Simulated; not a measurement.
# What HF and r²SCAN cost for Ga2N2H8

Ga2N2H8 has 12 atoms, and is taken here as neutral and with spin multiplicity 1. A run at the r²SCAN-D4/def2-SVP level (132 basis functions) finished in 3.3 s, on 2 threads of an Arm Neoverse V2. Every run below took under ten seconds.

Neighbour distances: Ga–Ga 2.78 Å, Ga–N 1.82 to 2.04 Å, Ga–H 1.53 to 1.68 Å, N–H 1.01 to 1.02 Å. Single points, run with an electronic-structure code. Each run used 2 threads of an Arm Neoverse V2.
- r²SCAN-D4 (def2-SVP, 132 functions; no search from other starts): 3.3 s; energy −3963.41322 hartree, HOMO–LUMO gap 5.31 eV
- HF (STO-3G, 54 functions): 0.42 s; energy −3913.96225 hartree

No cost ratio is given, since the runs differ in settings.

The r²SCAN-D4/def2-SVP run was launched with `dft run input.yaml --threads 2 --pin off --max-ram 6090MiB --events-out events.jsonl --progress --plain --runs-dir runs`.

Each time is the wall time of a single run on a shared host, where other jobs can slow it. The times of the program are those of a development build of December 2026. Unless noted, its times include a search for a lower state from other starts. The results hold for the settings shown, and need not be converged.
